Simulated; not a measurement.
# The cost of calculations on C2H7O2

C2H7O2 (SMILES OCC[OH2+]) has 11 atoms, and is taken here with a charge of +1 and with spin multiplicity 3, which need not be its ground state. A run at the PBE0/def2-TZVPD level (217 basis functions) needed 9.9 s, on 1 thread of an Intel Xeon 6975P-C (Granite Rapids). Every run below took under a minute.

Neighbour distances: C–O 1.44 to 1.48 Å, C–C 1.53 Å, O–H 0.97 to 1.10 Å, C–H 1.10 Å. Single point, run with an electronic-structure code. Settings: def2-TZVPD (217 functions); unrestricted. PBE0 took 9.9 s on 1 thread of an Intel Xeon 6975P-C (Granite Rapids). Result: energy −230.12541 hartree.

Another geometry was used too. Neighbour distances: C–O 1.43 to 1.46 Å, C–C 1.54 Å, O–H 0.96 to 1.07 Å, C–H 1.09 Å. Single point, computed with an electronic-structure code. Settings: def2-SVP (91 functions); unrestricted; no search from other starts. r²SCAN-D4 took 2.4 s on 1 thread of an Intel Xeon 6975P-C (Granite Rapids). Result: energy −229.98657 hartree.

The PBE0/def2-TZVPD run was launched with `dft run input.yaml --threads 1 --pin off --max-ram 2610MiB --events-out events.jsonl --progress --plain --runs-dir runs`.

Each time is the wall time of a single run on a shared host, where other jobs can slow it. The times of the program are those of a development build of December 2026. Unless noted, its times include a search for a lower state from other starts. Results belong to these settings; their convergence is not shown here.
